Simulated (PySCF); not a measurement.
# C6H10N2O: results and run times by method

C6H10N2O (SMILES Cc1nnc(C(C)C)o1) has 19 atoms, and is taken here as neutral and with spin multiplicity 1. A run at the B3LYP/def2-SVP level (176 basis functions) needed 14 s in PySCF, on 1 thread of an Intel Xeon at 2.8 GHz. Every run below took under a minute.

Neighbour distances include: C–O 1.35 to 1.36 Å, N–N 1.35 Å, C–N 1.29 Å, C–C 1.48 to 1.53 Å. NMR calculation with field gradients, computed with PySCF 2.14.0 (with in-house routines). Settings: pcSseg-1 (203 functions); density fitting; continuum solvent, acetone. mPW1PW91 took 37 s on 1 thread of an Intel Xeon at 2.8 GHz. Result: mean C shielding 111.0 ppm, mean H shielding 29.71 ppm, HOMO–LUMO gap 7.48 eV.

The geometry is the same as above. Single point, run with PySCF 2.14.0 (with in-house routines). Settings: def2-SVP (176 functions); density fitting; continuum solvent, acetone. B3LYP took 14 s on 1 thread of an Intel Xeon at 2.8 GHz. Result: energy −419.07071 hartree, HOMO–LUMO gap 7.03 eV, dipole 4.38 D.

Each time is the wall time of a single run on a host shared with other jobs, which makes it rough. The results hold for the settings shown, and need not be converged.
